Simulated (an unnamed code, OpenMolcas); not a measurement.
# C2H5InO: results and run times by method

C2H5InO (SMILES C[C](=O)[InH2]) has 9 atoms, and is taken here as neutral and with spin multiplicity 3, which need not be its ground state. A run at the CCSD(T)/def2-SVP level (93 basis functions) finished in 3.0 min in the unnamed code, on 1 thread of an Arm Neoverse V2.

Neighbour distances include: In–C 2.21 Å, C–O 1.21 Å, C–C 1.50 Å, In–H 1.72 to 1.73 Å. Single points, computed with the unnamed code. Settings: def2-SVP (93 functions); unrestricted; core potential. Hardware for each run: 1 thread of an Arm Neoverse V2.

| Method | Energy (hartree) | Correlation energy (hartree) | Wall time | Notes |
| --- | --- | --- | --- | --- |
| BLYP | −344.20847 | – | 24 s |  |
| PBE | −344.12416 | – | 26 s |  |
| r²SCAN | −344.28984 | – | 64 s |  |
| HF | −342.45864 | – | 8.7 s |  |
| B3LYP | −344.37308 | – | 29 s |  |
| PBE0 | −344.12490 | – | 41 s |  |
| ωB97M-V | −344.16946 | – | 4.7 min |  |
| B2PLYP | −343.85728 | – | 35 s | 7 frozen orbitals |
| MP2 | −342.96159 | −0.50295 | 9.0 s | 7 frozen orbitals |
| RPA@PBE | −343.30356 | −0.92945 | 49 s | 7 frozen orbitals |
| CCSD(T) | −343.03296 | −0.57432 | 3.0 min | 7 frozen orbitals |

No ratio to PBE is drawn for the higher levels, because of different settings or searches for a lower state. MP2 gives 88 % of the correlation energy of CCSD(T).

The geometry is the same as above. Single points, run with OpenMolcas 26.06. Settings: def2-SVP (93 functions); unrestricted; core potential. Each one ran with 1 thread of an Intel Xeon Platinum 8259CL (Cascade Lake).

| Method | Energy (hartree) | Dipole (D) |
| --- | --- | --- |
| PBE | −344.12416 | 2.62 |
| r²SCAN | −344.28974 | 2.51 |
| HF | −342.45864 | 2.25 |
| PBE0 | −344.12402 | 2.39 |

The CCSD(T) run was launched with `dft run molecule.yaml --threads 1 --pin off --max-ram 3480MiB --events-out events.jsonl --progress --plain --runs-dir runs`.

Times are wall-clock times, each measured once on a host shared with other jobs, which makes it rough. The unnamed code was a development build of December 2026, and later builds may differ in speed. Unless noted, its times include a search for a lower state from other starts. The results hold for the settings shown, and need not be converged.
